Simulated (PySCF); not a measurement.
# What ωB97X and PBE0 cost for C7H6FO

C7H6FO (SMILES [OH+]=Cc1cccc(F)c1) has 15 atoms, and is taken here with a charge of +1 and with spin multiplicity 1. An NMR calculation at the PBE0/pcSseg-1 level (183 basis functions) needed 15 s in PySCF, on 1 thread of an Intel Xeon 6975P-C (Granite Rapids). Every run below took under a minute.

Neighbour distances include: C–F 1.31 Å, C–O 1.28 Å, C–C 1.38 to 1.42 Å, O–H 0.97 Å. NMR calculation, computed with PySCF 2.14.0 (with in-house routines). Settings: pcSseg-1 (183 functions); density fitting. PBE0 took 15 s on 1 thread of an Intel Xeon 6975P-C (Granite Rapids). Result: mean C shielding 30.7 ppm, mean H shielding 22.55 ppm, HOMO–LUMO gap 3.93 eV.

The geometry is the same as above. Single point, computed with PySCF 2.14.0 (with in-house routines). Settings: def2-TZVP (315 functions); density fitting. ωB97X-D3(BJ) took 24 s on 1 thread of an Intel Xeon 6975P-C (Granite Rapids). Result: energy −445.44834 hartree, HOMO–LUMO gap 8.06 eV.

Each time is the wall time of a single run on a host shared with other jobs, which makes it rough. Results belong to these settings; their convergence is not shown here.
